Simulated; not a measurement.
# What BLYP and CCSD(T) cost for C2H6N2O

C2H6N2O (SMILES CN=C(N)O) has 11 atoms, and is taken here as neutral and with spin multiplicity 1. A run at the CCSD(T)/def2-TZVPP level (239 basis functions) took 87 s, on 4 threads of an Intel Xeon Platinum 8375C (Ice Lake).

Neighbour distances include: C–O 1.35 Å, C–N 1.27 to 1.44 Å, O–H 0.97 Å, N–H 1.00 to 1.01 Å. Single points, run with an electronic-structure code. Each run used 4 threads of an Intel Xeon Platinum 8375C (Ice Lake).

| Method | Basis | Energy (hartree) | Correlation energy (hartree) | HOMO–LUMO gap (eV) | Dipole (D) | Wall time | Notes |
| --- | --- | --- | --- | --- | --- | --- | --- |
| BLYP-D4 | def2-TZVPP (239 functions) | −264.59819 | – | 5.33 | – | 2.5 s |  |
| revPBE-D4 | def2-TZVPP (239 functions) | −264.61048 | – | 5.48 | – | 2.5 s |  |
| B97M-V | def2-TZVPP (239 functions) | −264.62394 | – | 5.97 | – | 7.5 s |  |
| r²SCAN-D4 | def2-TZVPP (239 functions) | −264.52302 | – | 6.40 | 2.04 | 5.5 s | also forces |
| HSE06-D4 | def2-TZVPP (239 functions) | −264.35733 | – | 6.84 | – | 2.6 s |  |
| PBE0-D4 | def2-TZVPP (239 functions) | −264.37121 | – | 7.61 | – | 3.0 s |  |
| r²SCAN0-D4 | def2-TZVPP (239 functions) | −264.48688 | – | 8.28 | – | 4.8 s |  |
| PBE-QIDH | def2-TZVPP (239 functions) | −264.32539 | – | – | – | 6.0 s | 5 frozen orbitals |
| MP2 | def2-QZVPP (465 functions) | −264.16838 | −1.05409 | – | – | 17 s | 5 frozen orbitals |
| RPA@PBE | def2-TZVPP (239 functions) | −264.59556 | −1.54860 | – | – | 3.7 s | 5 frozen orbitals |
| CCSD(T) | def2-TZVPP (239 functions) | −264.15183 | −1.04988 | – | – | 87 s | 5 frozen orbitals |

On like hardware and at like settings, PBE-QIDH/def2-TZVPP took about 2.4 times as long as BLYP-D4/def2-TZVPP, RPA@PBE/def2-TZVPP about 1.5 times and CCSD(T)/def2-TZVPP about 35 times. No ratio to BLYP-D4/def2-TZVPP is drawn for r²SCAN-D4/def2-TZVPP or MP2/def2-QZVPP, since the runs differ in settings.

The CCSD(T)/def2-TZVPP run was launched with `dft run in.yaml --threads 4 --pin off --events-out ev --progress --plain --max-ram 10444MiB`.

Times are wall-clock times, each measured once on a shared host, where other jobs can slow it. The times of the program are those of a development build of December 2026. Unless noted, its times include a search for a lower state from other starts. The results hold for the settings shown, and need not be converged.
